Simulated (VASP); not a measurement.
# CoH4O2I2: results and run times by method

The system is a crystal of composition CoH4O2I2. A run at the r²SCAN level (9 atoms, 3×3×5 k mesh) finished in 6.4 min in VASP, with 1 MPI rank on an AMD EPYC 7R13 (Zen 3).

Cell: 9 atoms, space group C2/m, edges of 6.064, 6.064 and 3.854 Å, angles of 85.1°, 85.1° and 99.2°, 15.41 Å³ per atom. Single points with forces and stress, computed with VASP 6.6.1. Settings: a 3×3×5 k mesh; no spin polarisation. Each run used 1 MPI rank on an AMD EPYC 7R13 (Zen 3).
- RPBE (plane waves to 600 eV with PAW (Co, H, I, O)): 84 s; no gap, pressure −2.2 GPa, largest force 2.297 eV/Å
- r²SCAN (plane waves to 660 eV with PAW (Co, H, I, O)): 6.4 min; no gap, pressure −5.5 GPa, largest force 2.474 eV/Å

No cost ratio is given, since the runs differ in settings. The forces show that the atoms are well away from equilibrium. The time of r²SCAN includes a first step with PBE, which took 2.0 min.

Each step of the r²SCAN run was launched with `mpirun -np 1 vasp_std > vasp.out`.

Each time is the wall time of a single run on a shared host, where other jobs can slow it. The results hold for the settings shown, and need not be converged.
